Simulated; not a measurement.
# How long does B3LYP take for C24H14?

C24H14 (SMILES c1ccc2c(c1)cc1c3ccccc3c3cccc4ccc2c1c43) has 38 atoms, and is taken here as neutral and with spin multiplicity 1. A run at the B3LYP/def2-TZVP level (828 basis functions) finished in 30 s, on 8 threads of an Intel Xeon 6975P-C (Granite Rapids). Every run below took under a minute.

Neighbour distances: C–C 1.37 to 1.47 Å, C–H 1.09 Å. Single points, computed with an electronic-structure code. Settings: def2-TZVP (828 functions). Each run used 8 threads of an Intel Xeon 6975P-C (Granite Rapids).

| Method | Energy (hartree) | Wall time |
| --- | --- | --- |
| PBE | −922.19483 | 12 s |
| HF | −917.35596 | 37 s |
| B3LYP | −923.37399 | 30 s |
| PBE0 | −922.27500 | 35 s |
| ωB97X-V | −923.11502 | 53 s |

At the same numerical settings on the same kind of machine, PBE0 took about 3.0 times as long as PBE.

The B3LYP run was launched with `dft run input.yaml --threads 8 --pin off --max-ram 20480MiB --backend cpu --events-out ev --progress --plain --runs-dir out`.

Each time is the wall time of a single run on a shared host, where other jobs can slow it. The times of the program are those of a development build of December 2026. Unless noted, its times include a search for a lower state from other starts. The results hold for the settings shown, and need not be converged.
